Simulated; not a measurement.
Mo18S35F: results and run times by method

The system is a supercell of composition Mo18S35F with a charge of +1 per cell. A run at the HSE06 level (54 atoms, 1×1×1 shifted k mesh) took 21 s, on one NVIDIA H100 GPU and 2 threads of an AMD EPYC 7R13 (Zen 3), building on an earlier run. Every run below took under a minute.

Cell: 54 atoms, edges of 9.367, 9.367 and 12.083 Å, angles of 90°, 90° and 120°, 17.00 Å³ per atom. Single points with forces, run with an electronic-structure code. Settings: a 1×1×1 shifted k mesh; no spin polarisation. Each one ran with one NVIDIA H100 GPU and 2 threads of an AMD EPYC 7R13 (Zen 3).

Method  Basis                         Gap (eV)  Largest force (eV/Å)  Wall time  Notes
PBE     PAW (an earlier set), 550 eV  1.20      0.012                 2.8 s
r²SCAN  PAW (an earlier set), 500 eV  1.35      0.247                 3.8 s
HSE06   PAW (an earlier set), 420 eV  1.91      0.582                 21 s       started from an earlier run; also populations and analysis of states

No ratio to PBE is drawn for r²SCAN or HSE06, since the runs differ in settings.

Each time is the wall time of a single run on a shared host, where other jobs can slow it. Other jobs may have used the GPU too. The times of the program are those of a development build of December 2026. Gaps lie between the cell's highest filled and lowest empty level on the k mesh. The 1×1×1 mesh is coarse, and a denser one would cost more. Results belong to these settings; their convergence is not shown here.
